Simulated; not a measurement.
# C4H14Ga2O2 at 3 levels of theory: results, times and hardware

C4H14Ga2O2 has 22 atoms, and is taken here with a charge of −1 and with spin multiplicity 2. A run at the HSE06-D4/def2-TZVP level (366 basis functions) took 33 s, on 4 threads of an Arm Neoverse V1, building on an earlier run. Every run below took under five minutes.

Neighbour distances include: Ga–Ga 2.98 Å, Ga–O 1.95 to 1.96 Å, C–O 1.41 to 1.42 Å, C–C 1.51 Å. Single points, run with an electronic-structure code. Settings: def2-TZVP (366 functions); unrestricted; no search from other starts. Each one ran with 4 threads of an Arm Neoverse V1.

| Method | Energy (hartree) | Wall time | Notes |
| --- | --- | --- | --- |
| PBE-D4 | −4160.20715 | 18 s | started from an earlier run |
| HSE06-D4 | −4160.29305 | 33 s | started from an earlier run |
| PBE0-D4 | −4160.31192 | 63 s |  |

No ratio to PBE-D4 is drawn for HSE06-D4 or PBE0-D4, because of different settings or a start from an earlier run. The highest filled level lies above zero in at least one run, where the extra charge is then held only by the finite basis.

The HSE06-D4 run was launched with `dft run in.yaml --threads 4 --pin off --events-out ev --progress --plain --max-ram 6963MiB`.

Times are wall-clock times, each measured once on a shared host, where other jobs can slow it. The program was a development build of December 2026, and later builds may differ in speed. Results belong to these settings; their convergence is not shown here.
